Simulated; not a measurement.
# How long does PBE0 take for CCuIO?

CCuIO has 4 atoms, and is taken here as neutral and with spin multiplicity 3, which need not be its ground state. A run at the PBE0-D4/def2-TZVP level (157 basis functions) needed 37 s, on 4 threads of an AMD EPYC 7B13 (Zen 3). Every run below took under a minute.

Neighbour distances: Cu–I 2.39 Å, Cu–C 1.83 Å, C–O 1.13 Å. Single points, computed with an electronic-structure code. Settings: def2-TZVP (157 functions); unrestricted; no search from other starts; core potential. Each one ran with 4 threads of an AMD EPYC 7B13 (Zen 3).

| Method | Energy (hartree) | Wall time | Notes |
| --- | --- | --- | --- |
| PBE-D4 | −2051.18598 | 13 s | started from an earlier run |
| r²SCAN-D4 | −2051.60605 | 20 s | started from an earlier run |
| PBE0-D4 | −2051.19129 | 37 s |  |

No ratio to PBE-D4 is drawn for r²SCAN-D4 or PBE0-D4, because of different settings or a start from an earlier run.

The PBE0-D4 run was launched with `dft run in.yaml --threads 4 --pin off --events-out ev --progress --plain --max-ram 3916MiB`.

Each time is the wall time of a single run on a shared host, where other jobs can slow it. The times of the program are those of a development build of December 2026. The results hold for the settings shown, and need not be converged.
